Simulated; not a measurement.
The cost of calculations on C2H5KSi

C2H5KSi (SMILES CC=[SiH][K]) has 9 atoms, and is taken here as neutral and with spin multiplicity 1. A run at the r²SCAN-D4/def2-SVP level (95 basis functions) finished in 2.3 s, on 2 threads of an Arm Neoverse V1.

Neighbour distances include: K–Si 3.03 Å, Si–C 1.76 Å, C–C 1.51 Å, Si–H 1.49 Å. Single points, computed with an electronic-structure code. Hardware for each run: 2 threads of an Arm Neoverse V1.

Method     Basis                    Energy (hartree)  Wall time  Notes
r²SCAN-D4  def2-SVP (95 functions)  −968.24217        2.3 s      no search from other starts
HF         STO-3G (37 functions)    −956.30297        0.16 s

No cost ratio is given, since the runs differ in settings.

The r²SCAN-D4/def2-SVP run was launched with:
    dft run input.yaml --threads 2 --pin off --max-ram 4350MiB --events-out events.jsonl --progress --plain --runs-dir runs

Times are wall-clock times, each measured once on a host shared with other jobs, which makes it rough. The program was a development build of December 2026, and later builds may differ in speed. Unless noted, its times include a search for a lower state from other starts. Results belong to these settings; their convergence is not shown here.
